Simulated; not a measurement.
What PBE and PBE0 cost for Fe2O2

Fe2O2 has 4 atoms, and is taken here as neutral and with spin multiplicity 3, which need not be its ground state. A run at the PBE0-D4/def2-TZVP level (152 basis functions) finished in 6.5 s, on 4 threads of an AMD EPYC 9R45 (Zen 5).

Neighbour distances: Fe–Fe 2.56 Å, Fe–O 1.69 to 1.89 Å. Single points, computed with an electronic-structure code. Settings: def2-TZVP (152 functions); unrestricted; no search from other starts. Each one ran with 4 threads of an AMD EPYC 9R45 (Zen 5).

Method     Energy (hartree)  Wall time  Notes
PBE-D4     −2677.34237       2.0 s      started from an earlier run
r²SCAN-D4  −2677.84598       4.8 s      started from an earlier run
PBE0-D4    −2677.30046       6.5 s

No ratio to PBE-D4 is drawn for r²SCAN-D4 or PBE0-D4, because of different settings or a start from an earlier run. ⟨S²⟩ of the unrestricted determinant reaches 5.41, against 2.00 for a pure spin state.

The PBE0-D4 run was launched with:
    dft run in.yaml --threads 4 --pin off --events-out ev --progress --plain --max-ram 3916MiB

Each time is the wall time of a single run on a shared host, where other jobs can slow it. The program was a development build of December 2026, and later builds may differ in speed. Results belong to these settings; their convergence is not shown here.
